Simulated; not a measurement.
# What r²SCAN and CCSD(T) cost for C2H10OSi3

C2H10OSi3 (SMILES C=C[Si](O)([SiH3])[SiH3]) has 16 atoms, and is taken here as neutral and with spin multiplicity 1. A run at the CCSD(T)/def2-SVP level (146 basis functions) took 17 s, on 2 threads of an Intel Xeon Gold 6455B (Sapphire Rapids). Every run below took under a minute.

Neighbour distances include: Si–Si 2.35 to 2.36 Å, Si–O 1.70 Å, Si–C 1.88 Å, C–C 1.35 Å. Single points, run with an electronic-structure code. Each run used 2 threads of an Intel Xeon Gold 6455B (Sapphire Rapids).

| Method | Basis | Energy (hartree) | Correlation energy (hartree) | Wall time | Notes |
| --- | --- | --- | --- | --- | --- |
| MP2 | def2-TZVPP (359 functions) | −1024.27226 | −0.94139 | 11 s | 18 frozen orbitals |
| CCSD(T) | def2-SVP (146 functions) | −1023.69965 | −0.86392 | 17 s | 18 frozen orbitals |

No ratio is drawn from the two times, since the runs differ in settings.

Another geometry was used too. Neighbour distances include: Si–Si 2.32 to 2.33 Å, Si–O 1.65 Å, Si–C 1.90 Å, C–C 1.32 Å. Single point, run with an electronic-structure code. Settings: def2-SVP (146 functions); no search from other starts. r²SCAN-D4 took 1.7 s on 2 threads of an Intel Xeon Gold 6455B (Sapphire Rapids). Result: energy −1025.37216 hartree, HOMO–LUMO gap 5.07 eV.

The CCSD(T)/def2-SVP run was launched with `dft run input.yaml --threads 2 --pin off --max-ram 5220MiB --events-out events.jsonl --progress --plain --runs-dir runs`.

Times are wall-clock times, each measured once on a shared host, where other jobs can slow it. The times of the program are those of a development build of December 2026. Unless noted, its times include a search for a lower state from other starts. The results hold for the settings shown, and need not be converged.
